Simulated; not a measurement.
# Timings for C2H4MgSi: PBE, CCSD(T) and more

C2H4MgSi has 8 atoms, and is taken here as neutral and with spin multiplicity 1. A run at the CCSD(T)/def2-TZVPP level (192 basis functions) needed 67 s, on 2 threads of an Arm Neoverse V1.

Neighbour distances include: Mg–Si 2.89 Å, Si–C 1.80 Å, C–C 1.34 Å, Mg–H 1.72 Å. Single points, computed with an electronic-structure code. Settings: def2-TZVPP (192 functions). Hardware for each run: 2 threads of an Arm Neoverse V1.
- PBE-D4: 2.3 s; energy −567.72104 hartree
- r²SCAN-D4: 4.6 s; energy −567.99153 hartree
- B3LYP-D4: 2.7 s; energy −568.15529 hartree
- PBE0-D4: 2.8 s; energy −567.77291 hartree, HOMO–LUMO gap 4.58 eV
- ωB97M-V: 10 s; energy −568.02859 hartree
- CCSD(T) (8 frozen orbitals): 67 s; energy −567.21154 hartree, correlation energy −0.69123 hartree

On like hardware and at like settings, r²SCAN-D4 took about 2.0 times as long as PBE-D4, ωB97M-V about 4.4 times and CCSD(T) about 29 times.

The CCSD(T) run was launched with `dft run in.yaml --threads 2 --pin off --events-out ev --progress --plain --max-ram 4352MiB`.

Times are wall-clock times, each measured once on a host shared with other jobs, which makes it rough. The program was a development build of December 2026, and later builds may differ in speed. Unless noted, its times include a search for a lower state from other starts. The results hold for the settings shown, and need not be converged.
